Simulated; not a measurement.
# Timings for CaMg26O27: PBE and r²SCAN

The system is a supercell of composition CaMg26O27. A run at the r²SCAN level (54 atoms, 3×3×3 k mesh) finished in 2.5 min, on 1 thread of an Arm Neoverse V1.

Starting cell: 54 atoms, edges of 9.023 Å, angles of 60°, 9.62 Å³ per atom. Relaxation of the atoms, run with an electronic-structure code. Further output: fields on a grid. Settings: plane waves to 420 eV with PAW; a 2×2×2 k mesh; no spin polarisation. PBE took 26 s on 8 threads of an Arm Neoverse V2. Result: gap 4.54 eV.

Another structure of this composition: 54 atoms, edges of 8.946 Å, angles of 60°, 9.37 Å³ per atom. Single point with forces, stress, populations and field gradients, computed with an electronic-structure code. Settings: plane waves to 500 eV with PAW; a 3×3×3 k mesh; no spin polarisation. r²SCAN took 2.5 min on 1 thread of an Arm Neoverse V1. Result: gap 5.67 eV, pressure 1.7 GPa, largest force 0.066 eV/Å.

The r²SCAN run was launched with `dft run input.yaml --threads 1 --pin off --max-ram 3072MiB --backend cpu --events-out ev --progress --plain --runs-dir out`.

Each time is the wall time of a single run on a host shared with other jobs, which makes it rough. The program was a development build of December 2026, and later builds may differ in speed. Gaps lie between the cell's highest filled and lowest empty level on the k mesh. The results hold for the settings shown, and need not be converged.
